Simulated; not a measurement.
# How long does full CI take for SnH?

SnH has 2 atoms, and is taken here with a charge of +1 and with spin multiplicity 5, which need not be its ground state. A run at the full CI/def2-TZVPP level (64 basis functions) took 7.0 s, on 1 thread of an Arm Neoverse V2.

Neighbour distances: Sn–H 1.88 Å. Single points, computed with an electronic-structure code. Settings: core potential. Hardware for each run: 1 thread of an Arm Neoverse V2.

| Method | Basis | Energy (hartree) | Correlation energy (hartree) | Wall time | Notes |
| --- | --- | --- | --- | --- | --- |
| PBE | def2-TZVPP (64 functions) | −214.25575 | – | 0.78 s | unrestricted |
| revPBE | def2-TZVPP (64 functions) | −214.31740 | – | 0.84 s | unrestricted |
| r²SCAN | def2-TZVPP (64 functions) | −214.35594 | – | 1.9 s | unrestricted |
| HF | def2-TZVPP (64 functions) | −213.42540 | – | 0.27 s | unrestricted |
| B3LYP | def2-TZVPP (64 functions) | −214.33026 | – | 0.96 s | unrestricted |
| PBE0 | def2-TZVPP (64 functions) | −214.27860 | – | 0.88 s | unrestricted |
| ωB97M-V | def2-TZVPP (64 functions) | −214.21540 | – | 3.5 s | unrestricted |
| B2PLYP | def2-TZVPP (64 functions) | −213.99522 | – | 1.6 s | 9 frozen orbitals; unrestricted |
| MP2 | def2-SVP (31 functions) | −213.45957 | −0.04550 | 0.42 s | no frozen orbitals; restricted open-shell; also forces |
| RPA@PBE | def2-TZVPP (64 functions) | −213.48694 | −0.07323 | 1.4 s | 9 frozen orbitals; unrestricted |
| CCSD(T) | def2-TZVPP (64 functions) | −213.44221 | −0.01680 | 1.4 s | 9 frozen orbitals; unrestricted |
| CCSDT | def2-SVP (31 functions) | −213.42902 | −0.01243 | 0.81 s | 9 frozen orbitals; unrestricted |
| CCSDT(Q) | def2-TZVPP (64 functions) | −213.44227 | −0.01687 | 9.5 s | 9 frozen orbitals; unrestricted |
| full CI | def2-TZVPP (64 functions) | −213.43940 | – | 7.0 s | 9 frozen orbitals; restricted open-shell |

No ratio to PBE/def2-TZVPP is drawn for the higher levels, because of different settings or searches for a lower state.

The full CI/def2-TZVPP run was launched with `dft run in.yaml --threads 1 --pin off --events-out ev --progress --plain --max-ram 2393MiB`.

Each time is the wall time of a single run on a shared host, where other jobs can slow it. The times of the program are those of a development build of December 2026. Unless noted, its times include a search for a lower state from other starts. Results belong to these settings; their convergence is not shown here.
